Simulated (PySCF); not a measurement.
# C2H6O2Ra: results and run times by method

C2H6O2Ra has 11 atoms, and is taken here as neutral and with spin multiplicity 1. A run at the B3LYP level (126 basis functions) took 6.1 s in PySCF, on 2 threads of an Arm Neoverse V2, building on an earlier run.

Neighbour distances: Ra–O 2.36 Å, Ra–C 3.70 Å, C–O 1.37 Å, C–H 1.11 to 1.12 Å. Single points with forces, run with PySCF 2.14.0. Settings: Ra CRENBL with ECP78, O def2-SVP, C def2-SVP, H def2-SVP (126 functions); density fitting; started from an earlier run. Hardware for each run: 2 threads of an Arm Neoverse V2.
- BLYP: 6.2 s; energy −254.11472 hartree, HOMO–LUMO gap 2.15 eV, dipole 5.80 D
- r²SCAN: 9.3 s; energy −254.11354 hartree, HOMO–LUMO gap 3.02 eV, dipole 6.19 D
- B3LYP: 6.1 s; energy −254.24066 hartree, HOMO–LUMO gap 3.69 eV, dipole 6.20 D
- ωB97X: 7.5 s; energy −254.16483 hartree, HOMO–LUMO gap 8.00 eV, dipole 6.59 D

No ratio to BLYP is drawn for r²SCAN, B3LYP or ωB97X, because of a start from an earlier run.

The B3LYP run was launched with `OMP_NUM_THREADS=2 python run.py`.

Times are wall-clock times, each measured once on a host shared with other jobs, which makes it rough. The results hold for the settings shown, and need not be converged.
